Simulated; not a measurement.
# How long does r²SCAN take for Pd2BiSb?

The system is a crystal of composition Pd2BiSb. A relaxation at fixed volume at the r²SCAN level (4 atoms, 8×8×6 k mesh) finished in 22 s, on 4 threads of an Arm Neoverse V2.

Starting cell: 4 atoms, space group P-6m2, edges of 4.199, 4.199 and 5.669 Å, angles of 90°, 90° and 120°, 21.64 Å³ per atom. Relaxations at fixed volume, computed with an electronic-structure code. Settings: an 8×8×6 k mesh; no spin polarisation. Each one ran with 4 threads of an Arm Neoverse V2.
- LDA (plane waves to 420 eV with PAW): 14 s; no gap
- BLYP-D3(BJ) (plane waves to 420 eV with PAW): 15 s; no gap
- r²SCAN (plane waves to 500 eV with PAW): 22 s; no gap

No ratio to LDA is drawn for r²SCAN, since the runs differ in settings.

The r²SCAN run was launched with `dft run input.yaml --threads 4 --pin off --max-ram 8192MiB --backend cpu --events-out ev --progress --plain --runs-dir out`.

Each time is the wall time of a single run on a shared host, where other jobs can slow it. The program was a development build of December 2026, and later builds may differ in speed. The results hold for the settings shown, and need not be converged.
